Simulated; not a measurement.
# How long does LC-ωPBE take for Cs2Se?

The system is a crystal of composition Cs2Se. A run at the LC-ωPBE level (6 atoms, 6×6×2 k mesh) finished in 4.9 min, on 4 threads of an Arm Neoverse V1. Every run below took under ten minutes.

Cell: 6 atoms, space group P6_3/mmc, edges of 6.030, 6.030 and 7.984 Å, angles of 90°, 90° and 120°, 41.89 Å³ per atom. Single points with forces and stress, run with an electronic-structure code. Settings: no spin polarisation. Each run used 4 threads of an Arm Neoverse V1.

| Method | Basis | k mesh | Gap (eV) | Pressure (GPa) | Wall time | Notes |
| --- | --- | --- | --- | --- | --- | --- |
| PBE | PAW, 420 eV | 6×6×4 | 1.94 | 0.5 | 25 s | also bands on a path |
| r²SCAN | PAW, 500 eV | 6×6×4 | 2.51 | 0.0 | 28 s | also bands on a path and fields on a grid |
| LC-ωPBE | PAW, 420 eV | 6×6×2 | 7.52 | −0.3 | 4.9 min | also fields on a grid |

No ratio to PBE is drawn for r²SCAN or LC-ωPBE, since the runs differ in settings.

Starting cell: 6 atoms, space group P6_3mc, edges of 5.789, 5.789 and 10.376 Å, angles of 90°, 90° and 120°, 50.20 Å³ per atom. Relaxations of cell and atoms, computed with an electronic-structure code. Settings: a 6×6×2 k mesh; no spin polarisation. Each one ran with 4 threads of an Arm Neoverse V1.

| Method | Basis | Relaxed volume (Å³/atom) | Gap (eV) | Wall time | Notes |
| --- | --- | --- | --- | --- | --- |
| PBEsol | PAW, 420 eV | 39.61 | 1.97 | 2.4 min |  |
| r²SCAN | PAW, 500 eV | 41.89 | 2.51 | 3.8 min | also fields on a grid |

No ratio is drawn from the two times, since the runs differ in settings.

The LC-ωPBE run was launched with `dft run input.yaml --threads 4 --pin off --max-ram 5529MiB --backend cpu --events-out ev --progress --plain --runs-dir out`.

Times are wall-clock times, each measured once on a host shared with other jobs, which makes it rough. The times of the program are those of a development build of December 2026. Gaps are read on the k mesh, which can miss the band edges. The results hold for the settings shown, and need not be converged.
